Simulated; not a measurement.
# Timings for CH8GaN: PBE, PBE0 and more

CH8GaN has 11 atoms, and is taken here with a charge of +1 and with spin multiplicity 2. A run at the PBE0-D4/def2-TZVP level (158 basis functions) finished in 7.0 s, on 4 threads of an Arm Neoverse V1, building on an earlier run.

Neighbour distances include: Ga–N 2.16 Å, C–N 1.47 Å, Ga–H 1.59 Å, N–H 1.03 Å. Single points, run with an electronic-structure code. Settings: def2-TZVP (158 functions); unrestricted; no search from other starts; started from an earlier run. Each run used 4 threads of an Arm Neoverse V1.
- PBE-D4: 3.1 s; energy −2021.77733 hartree
- r²SCAN-D4: 7.5 s; energy −2022.12764 hartree
- PBE0-D4: 7.0 s; energy −2021.82448 hartree

No ratio to PBE-D4 is drawn for r²SCAN-D4 or PBE0-D4, because of a start from an earlier run.

The PBE0-D4 run was launched with `dft run in.yaml --threads 4 --pin off --events-out ev --progress --plain --max-ram 3916MiB`.

Each time is the wall time of a single run on a shared host, where other jobs can slow it. The program was a development build of December 2026, and later builds may differ in speed. Results belong to these settings; their convergence is not shown here.
